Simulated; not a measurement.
The cost of calculations on C7H7Br

C7H7Br (SMILES C=CC1=CC=CC1Br) has 15 atoms, and is taken here as neutral and with spin multiplicity 1. A run at the CCSD(T)/def2-SVP level (165 basis functions) took 3.9 min, on 2 threads of an Intel Xeon at 2.5 GHz (Skylake/Cascade Lake). Every run below took under five minutes.

Neighbour distances: C–Br 1.99 Å, C–C 1.35 to 1.52 Å, C–H 1.09 to 1.10 Å. Single points, run with an electronic-structure code. Each one ran with 2 threads of an Intel Xeon at 2.5 GHz (Skylake/Cascade Lake).

Method   Basis                       Energy (hartree)  Correlation energy (hartree)  Wall time  Notes
MP2      def2-TZVPP (363 functions)  −2842.99901       −1.39294                      75 s       16 frozen orbitals
CCSD(T)  def2-SVP (165 functions)    −2842.25036       −1.25414                      3.9 min    16 frozen orbitals

No cost ratio is given, since the runs differ in settings.

Another geometry was used too. Neighbour distances: C–Br 1.97 Å, C–C 1.33 to 1.50 Å, C–H 1.07 to 1.09 Å. Single point, run with an electronic-structure code. Settings: def2-SVP (165 functions); no search from other starts. r²SCAN-D4 took 9.6 s on 2 threads of an Intel Xeon at 2.5 GHz (Skylake/Cascade Lake). Result: energy −2844.37954 hartree, HOMO–LUMO gap 2.72 eV.

The CCSD(T)/def2-SVP run was launched with:
    dft run input.yaml --threads 2 --pin off --max-ram 5220MiB --events-out events.jsonl --progress --plain --runs-dir runs

Times are wall-clock times, each measured once on a host shared with other jobs, which makes it rough. The times of the program are those of a development build of December 2026. Unless noted, its times include a search for a lower state from other starts. Results belong to these settings; their convergence is not shown here.
